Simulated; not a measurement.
# How long does RPA@PBE take for B8H13?

B8H13 has 21 atoms, and is taken here with a charge of −1 and with spin multiplicity 1. A run at the RPA@PBE/def2-SVPD level (264 basis functions) finished in 11 s, on 4 threads of an Arm Neoverse V2, building on an earlier run. Every run below took under a minute.

Neighbour distances: B–B 1.66 to 1.89 Å, B–H 1.20 to 1.41 Å. Single points, computed with an electronic-structure code. Settings: no search from other starts. Each run used 4 threads of an Arm Neoverse V2.

| Method | Basis | Energy (hartree) | Correlation energy (hartree) | HOMO–LUMO gap (eV) | Wall time | Notes |
| --- | --- | --- | --- | --- | --- | --- |
| PBE-D4 | def2-SVPD (264 functions) | −206.20348 | – | 2.79 | 4.6 s | started from an earlier run |
| r²SCAN-D4 | def2-TZVPD (413 functions) | −206.60446 | – | 3.09 | 14 s | started from an earlier run; also forces |
| HF | STO-3G (53 functions) | −202.33123 | – | 11.36 | 0.25 s |  |
| PBE0-D4 | def2-SVPD (264 functions) | −206.26803 | – | 4.45 | 6.0 s | started from an earlier run |
| B2GP-PLYP | def2-SVPD (264 functions) | −206.17573 | – | – | 12 s | 8 frozen orbitals |
| MP2 | def2-SVPD (264 functions) | −205.69703 | −0.88857 | – | 7.0 s | 8 frozen orbitals; started from an earlier run |
| RPA@PBE | def2-SVPD (264 functions) | −206.28595 | −1.53633 | – | 11 s | 8 frozen orbitals; started from an earlier run |

No ratio to PBE-D4/def2-SVPD is drawn for the higher levels, because of different settings or a start from an earlier run.

The RPA@PBE/def2-SVPD run was launched with `dft run in.yaml --threads 4 --pin off --events-out ev --progress --plain --max-ram 4787MiB`.

Times are wall-clock times, each measured once on a shared host, where other jobs can slow it. The times of the program are those of a development build of December 2026. The results hold for the settings shown, and need not be converged.
